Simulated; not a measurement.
# What PBE0 and RPA@HSE06 cost for CH5B2ClOSi

CH5B2ClOSi has 11 atoms, and is taken here with a charge of +1 and with spin multiplicity 2. A run at the RPA@HSE06/6-31G* level (102 basis functions) needed 7.0 s, on 4 threads of an Arm Neoverse V1. Every run below took under ten seconds.

Neighbour distances include: Si–Cl 2.04 Å, B–Si 1.96 to 2.19 Å, C–O 1.38 Å, B–O 1.42 Å. Single points, computed with an electronic-structure code. Settings: unrestricted. Each run used 4 threads of an Arm Neoverse V1.

| Method | Basis | Energy (hartree) | Correlation energy (hartree) | Wall time | Notes |
| --- | --- | --- | --- | --- | --- |
| PBE0-D3(BJ) | def2-mTZVP (140 functions) | −914.99273 | – | 5.5 s | also forces |
| RPA@HSE06 | 6-31G* (102 functions) | −914.05662 | −1.01796 | 7.0 s | 14 frozen orbitals |

No cost ratio is given, since the runs differ in settings.

The RPA@HSE06/6-31G* run was launched with `dft run in.yaml --threads 4 --pin off --events-out ev --progress --plain --max-ram 10444MiB`.

Times are wall-clock times, each measured once on a host shared with other jobs, which makes it rough. The program was a development build of December 2026, and later builds may differ in speed. Unless noted, its times include a search for a lower state from other starts. The results hold for the settings shown, and need not be converged.
